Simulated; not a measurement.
What LDA and CCSD(T) cost for CH3FO3

CH3FO3 (SMILES OC(O)(O)F) has 8 atoms, and is taken here as neutral and with spin multiplicity 1. A run at the CCSD(T)/def2-TZVPP level (197 basis functions) took 31 s, on 2 threads of an Intel Xeon 6975P-C (Granite Rapids). Every run below took under a minute.

Neighbour distances: C–F 1.37 Å, C–O 1.36 to 1.38 Å, O–H 0.96 Å. Single points, run with an electronic-structure code. Hardware for each run: 2 threads of an Intel Xeon 6975P-C (Granite Rapids).

Method        Basis                       Energy (hartree)  Correlation energy (hartree)  HOMO–LUMO gap (eV)  Dipole (D)  Wall time  Notes
LDA           def2-TZVPP (197 functions)  −363.03031        –                             6.97                –           1.1 s
BLYP-D4       def2-TZVPP (197 functions)  −365.55910        –                             6.74                –           1.8 s
B97M-V        def2-TZVPP (197 functions)  −365.50252        –                             7.76                –           4.5 s
r²SCAN-D4     def2-TZVPP (197 functions)  −365.44204        –                             8.12                1.85        3.4 s      also forces
CAM-B3LYP-D4  def2-TZVPP (197 functions)  −365.50568        –                             11.92               –           1.8 s
HSE06-D4      def2-TZVPP (197 functions)  −365.22279        –                             8.88                –           1.8 s
PBE0-D4       def2-TZVPP (197 functions)  −365.23871        –                             9.66                –           1.6 s
B2PLYP        def2-TZVPP (197 functions)  −365.38057        –                             –                   –           2.9 s      5 frozen orbitals
MP2           def2-QZVPP (375 functions)  −365.06351        −1.22014                      –                   –           12 s       5 frozen orbitals
RPA@PBE       def2-TZVPP (197 functions)  −365.46238        −1.69476                      –                   –           3.0 s      5 frozen orbitals
CCSD(T)       def2-TZVPP (197 functions)  −365.00131        −1.17409                      –                   –           31 s       5 frozen orbitals

At the same numerical settings on the same kind of machine, B2PLYP/def2-TZVPP took about 2.6 times as long as LDA/def2-TZVPP, RPA@PBE/def2-TZVPP about 2.7 times and CCSD(T)/def2-TZVPP about 28 times. No ratio to LDA/def2-TZVPP is drawn for r²SCAN-D4/def2-TZVPP or MP2/def2-QZVPP, since the runs differ in settings.

The CCSD(T)/def2-TZVPP run was launched with:
    dft run in.yaml --threads 2 --pin off --events-out ev --progress --plain --max-ram 4352MiB

Each time is the wall time of a single run on a shared host, where other jobs can slow it. The times of the program are those of a development build of December 2026. Unless noted, its times include a search for a lower state from other starts. The results hold for the settings shown, and need not be converged.
